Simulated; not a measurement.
# GaAlBSiH6: results and run times by method

GaAlBSiH6 has 10 atoms, and is taken here with a charge of +1 and with spin multiplicity 1. A run at the CCSD(T)/def2-SVP level (112 basis functions) needed 8.1 s, on 2 threads of an Intel Xeon Platinum 8259CL (Cascade Lake). Every run below took under ten seconds.

Neighbour distances include: Ga–Si 2.48 Å, Al–Si 2.39 Å, B–Si 1.91 Å, Al–B 2.13 Å. Single points, computed with an electronic-structure code. Each run used 2 threads of an Intel Xeon Platinum 8259CL (Cascade Lake).
- MP2 (def2-TZVPP, 247 functions; 20 frozen orbitals): 9.0 s; energy −2482.52262 hartree, correlation energy −0.52768 hartree
- CCSD(T) (def2-SVP, 112 functions; 20 frozen orbitals): 8.1 s; energy −2482.05591 hartree, correlation energy −0.52383 hartree

No cost ratio is given, since the runs differ in settings.

The CCSD(T)/def2-SVP run was launched with `dft run input.yaml --threads 2 --pin off --max-ram 4350MiB --events-out events.jsonl --progress --plain --runs-dir runs`.

Times are wall-clock times, each measured once on a host shared with other jobs, which makes it rough. The times of the program are those of a development build of December 2026. Unless noted, its times include a search for a lower state from other starts. The results hold for the settings shown, and need not be converged.
